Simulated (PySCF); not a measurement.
# LaNH6O3: results and run times by method

LaNH6O3 has 11 atoms, and is taken here as neutral and with spin multiplicity 1. A run at the B3LYP level (118 basis functions) needed 7.6 s in PySCF, on 2 threads of an Arm Neoverse V1, building on an earlier run. Every run below took under a minute.

Neighbour distances: La–O 2.21 Å, La–N 2.72 Å, O–H 0.96 Å, N–H 1.02 Å. Single points with forces, computed with PySCF 2.14.0. Settings: La def2-SVP with ECP46, O def2-SVP, H def2-SVP, N def2-SVP (118 functions); density fitting; started from an earlier run. Each one ran with 2 threads of an Arm Neoverse V1.
- BLYP: 7.9 s; energy −315.50725 hartree, HOMO–LUMO gap 3.86 eV, dipole 4.28 D
- revPBE: 8.0 s; energy −315.55066 hartree, HOMO–LUMO gap 3.98 eV, dipole 4.27 D
- M06-L: 13 s; energy −315.56000 hartree, HOMO–LUMO gap 4.90 eV, dipole 4.26 D
- B3LYP: 7.6 s; energy −315.61727 hartree, HOMO–LUMO gap 5.72 eV, dipole 4.35 D

No ratio to BLYP is drawn for M06-L or B3LYP, because of a start from an earlier run.

The B3LYP run was launched with `OMP_NUM_THREADS=2 python run.py`.

Times are wall-clock times, each measured once on a shared host, where other jobs can slow it. Results belong to these settings; their convergence is not shown here.
